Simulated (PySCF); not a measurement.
How long does CCSD(T) take for InHSCl2?

InHSCl2 has 5 atoms, and is taken here as neutral and with spin multiplicity 1. A run at the CCSD(T)/def2-TZVPP level (190 basis functions) finished in 6.2 min in PySCF, on 2 threads of an Intel Xeon 6975P-C (Granite Rapids). Every run below took under ten minutes.

Neighbour distances: In–Cl 2.30 to 2.31 Å, In–S 2.35 Å, S–H 1.35 Å. Single points, computed with PySCF 2.14.0. Settings: def2-TZVPP (190 functions); density fitting; core potential. Hardware for each run: 2 threads of an Intel Xeon 6975P-C (Granite Rapids).

Method     Energy (hartree)  Correlation energy (hartree)  HOMO–LUMO gap (eV)  Dipole (D)  Wall time  Notes
PBE-D4     −1508.97161       –                             3.73                1.69        9.3 s
SVWN5      −1504.87240       –                             3.58                1.76        6.6 s
r²SCAN-D4  −1509.49953       –                             4.22                1.73        13 s
B3LYP-D4   −1509.63317       –                             5.27                1.72        7.5 s
PBE0-D4    −1509.07712       –                             5.83                1.70        7.2 s
ωB97M-V    −1509.39565       –                             9.95                1.66        34 s
B2PLYP     −1508.91274       –                             –                   –           7.2 s      19 frozen orbitals
MP2        −1507.33985       −0.82335                      –                   –           3.3 s      19 frozen orbitals
CCSD(T)    −1507.41620       −0.89970                      –                   –           6.2 min    19 frozen orbitals

On like hardware and at like settings, B2PLYP took about 0.77 times as long as PBE-D4, MP2 about 0.36 times and CCSD(T) about 40 times. A ratio under one can come from fewer iterations or a quieter host. MP2 gives 92 % of the correlation energy of CCSD(T).

The CCSD(T) run was launched with:
    python input.py

Each time is the wall time of a single run on a shared host, where other jobs can slow it. Results belong to these settings; their convergence is not shown here.
